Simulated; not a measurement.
# CoAl15O23 at 3 levels of theory: results, times and hardware

The system is a supercell of composition CoAl15O23 with a charge of +1 per cell. A run at the r²SCAN level (39 atoms, 1×1×1 shifted k mesh) needed 35 s, on 8 threads of an AMD EPYC 9R45 (Zen 5).

Cell: 39 atoms, edges of 5.181, 10.361 and 10.361 Å, angles of 55.3°, 8.98 Å³ per atom. Single points with forces, computed with an electronic-structure code. Settings: a 1×1×1 shifted k mesh; spin-polarised; total moment held. Hardware for each run: 8 threads of an AMD EPYC 9R45 (Zen 5).
- LDA (plane waves to 420 eV with PAW (an earlier set)): 3.1 s; gap 0.64 eV, largest force 0.573 eV/Å, net moment 1.00 μB
- PBE (plane waves to 550 eV with PAW (an earlier set)): 5.1 s; gap 1.11 eV, largest force 0.016 eV/Å, net moment 1.00 μB
- r²SCAN (plane waves to 500 eV with PAW (an earlier set)): 35 s; gap 2.10 eV, net moment 1.00 μB

No ratio to PBE is drawn for r²SCAN, since the runs differ in settings.

The r²SCAN run was launched with `dft run input.yaml --threads 8 --pin off --max-ram 18841MiB --backend cpu --events-out ev --progress --plain --runs-dir out`.

Each time is the wall time of a single run on a shared host, where other jobs can slow it. The times of the program are those of a development build of December 2026. With spin, its times can include a search for a lower state. Gaps lie between the cell's highest filled and lowest empty level on the k mesh. The 1×1×1 mesh is coarse, and a denser one would cost more. Some runs may not have reached the lowest state. Results belong to these settings; their convergence is not shown here.
